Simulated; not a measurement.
# How long does B3LYP take for CH6B2O?

CH6B2O has 10 atoms, and is taken here as neutral and with spin multiplicity 1. A run at the B3LYP-D4/def2-TZVPP level (208 basis functions) took 2.7 s, on 2 threads of an Arm Neoverse V1. Every run below took under ten seconds.

Neighbour distances include: B–O 1.30 Å, B–B 1.57 Å, O–H 0.95 Å, C–H 1.08 Å. No bond of normal length joins B2H3O and CH3, which come within 2.31 Å. Single points, computed with an electronic-structure code. Settings: def2-TZVPP (208 functions). Each run used 2 threads of an Arm Neoverse V1.

| Method | Energy (hartree) | HOMO–LUMO gap (eV) | Wall time |
| --- | --- | --- | --- |
| PBE-D4 | −166.34232 | – | 3.9 s |
| r²SCAN-D4 | −166.45692 | – | 8.0 s |
| B3LYP-D4 | −166.58072 | – | 2.7 s |
| PBE0-D4 | −166.33905 | 1.64 | 2.9 s |
| ωB97M-V | −166.43952 | – | 8.5 s |

On like hardware and at like settings, r²SCAN-D4 took about 2.0 times as long as PBE-D4, and ωB97M-V about 2.2 times.

The B3LYP-D4 run was launched with `dft run in.yaml --threads 2 --pin off --events-out ev --progress --plain --max-ram 4352MiB`.

Times are wall-clock times, each measured once on a host shared with other jobs, which makes it rough. The program was a development build of December 2026, and later builds may differ in speed. Unless noted, its times include a search for a lower state from other starts. Results belong to these settings; their convergence is not shown here.
